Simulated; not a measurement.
# Timings for C3H10BN: PBE, B3LYP and more

C3H10BN (SMILES BC(C)(C)N) has 15 atoms, and is taken here as neutral and with spin multiplicity 1. A geometry optimisation at the B3LYP-D4/def2-SVP level (120 basis functions) finished in 21 s, on 2 threads of an AMD EPYC 9R45 (Zen 5). Every run below took under a minute.

Neighbour distances at the start include: C–N 1.47 Å, C–C 1.52 to 1.56 Å, B–C 1.60 Å, N–H 1.02 to 1.05 Å. Geometry optimisations, run with an electronic-structure code. Settings: def2-SVP (120 functions).

| Method | Energy (hartree) | Dipole (D) | Wall time | Hardware |
| --- | --- | --- | --- | --- |
| PBE-D4 | −199.51223 | 3.57 | 20 s | 4 threads, Arm Neoverse V1 |
| B3LYP-D4 | −199.81137 | 3.50 | 21 s | 2 threads, AMD EPYC 9R45 (Zen 5) |

No ratio is drawn from the two times, since the runs differ in hardware and settings.

Another geometry was used too. Neighbour distances include: C–N 1.48 Å, C–C 1.54 Å, B–C 1.59 Å, N–H 1.01 Å. Single point, run with an electronic-structure code. Settings: def2-SVP (120 functions); no search from other starts. r²SCAN-D4 took 1.1 s on 2 threads of an Intel Xeon 6975P-C (Granite Rapids). Result: energy −199.62347 hartree, HOMO–LUMO gap 3.08 eV.

The B3LYP-D4 run was launched with `dft run input.yaml --threads 2 --pin off --max-ram 3072MiB --backend cpu --events-out ev --progress --plain --runs-dir out`.

Each time is the wall time of a single run on a shared host, where other jobs can slow it. The program was a development build of December 2026, and later builds may differ in speed. Unless noted, its times include a search for a lower state from other starts. Results belong to these settings; their convergence is not shown here.
